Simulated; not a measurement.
TaN2H5O2: results and run times by method

TaN2H5O2 (SMILES [NH2][Ta]([NH2])(=[O])[OH]) has 10 atoms, and is taken here as neutral and with spin multiplicity 1. A run at the CCSD(T)/def2-TZVPP level (250 basis functions) needed 8.8 min, on 4 threads of an Arm Neoverse N1.

Neighbour distances: Ta–O 1.72 to 1.92 Å, Ta–N 1.99 Å, O–H 0.96 Å, N–H 1.01 Å. Single points, computed with an electronic-structure code. Settings: core potential. Each one ran with 4 threads of an Arm Neoverse N1.

Method     Basis                       Energy (hartree)  Correlation energy (hartree)  HOMO–LUMO gap (eV)  Dipole (D)  Wall time  Notes
BLYP-D4    def2-TZVPP (250 functions)  −320.27763        –                             5.01                –           3.7 s
revPBE-D4  def2-TZVPP (250 functions)  −320.32734        –                             5.06                –           3.7 s
B97M-V     def2-TZVPP (250 functions)  −320.26096        –                             5.59                –           17 s
r²SCAN-D4  def2-TZVPP (250 functions)  −320.22772        –                             5.58                2.69        9.5 s      also forces
HSE06-D4   def2-TZVPP (250 functions)  −320.01213        –                             6.52                –           5.5 s
PBE0-D4    def2-TZVPP (250 functions)  −320.02566        –                             7.28                –           5.0 s
ωB97X-V    def2-TZVPP (250 functions)  −320.20038        –                             11.38               –           15 s
PBE-QIDH   def2-TZVPP (250 functions)  −319.89717        –                             –                   –           10 s       4 frozen orbitals
MP2        def2-QZVPP (459 functions)  −319.71743        −1.45273                      –                   –           30 s       4 frozen orbitals
RPA@PBE    def2-TZVPP (250 functions)  −320.15069        −1.98035                      –                   –           13 s       4 frozen orbitals
CCSD(T)    def2-TZVPP (250 functions)  −319.62798        −1.37652                      –                   –           8.8 min    4 frozen orbitals

With matching settings and hardware, PBE-QIDH/def2-TZVPP took about 2.7 times as long as BLYP-D4/def2-TZVPP, RPA@PBE/def2-TZVPP about 3.4 times and CCSD(T)/def2-TZVPP about 140 times. No ratio to BLYP-D4/def2-TZVPP is drawn for r²SCAN-D4/def2-TZVPP or MP2/def2-QZVPP, since the runs differ in settings.

The CCSD(T)/def2-TZVPP run was launched with:
    dft run in.yaml --threads 4 --pin off --events-out ev --progress --plain --max-ram 10444MiB

Times are wall-clock times, each measured once on a shared host, where other jobs can slow it. The program was a development build of December 2026, and later builds may differ in speed. Unless noted, its times include a search for a lower state from other starts. Results belong to these settings; their convergence is not shown here.
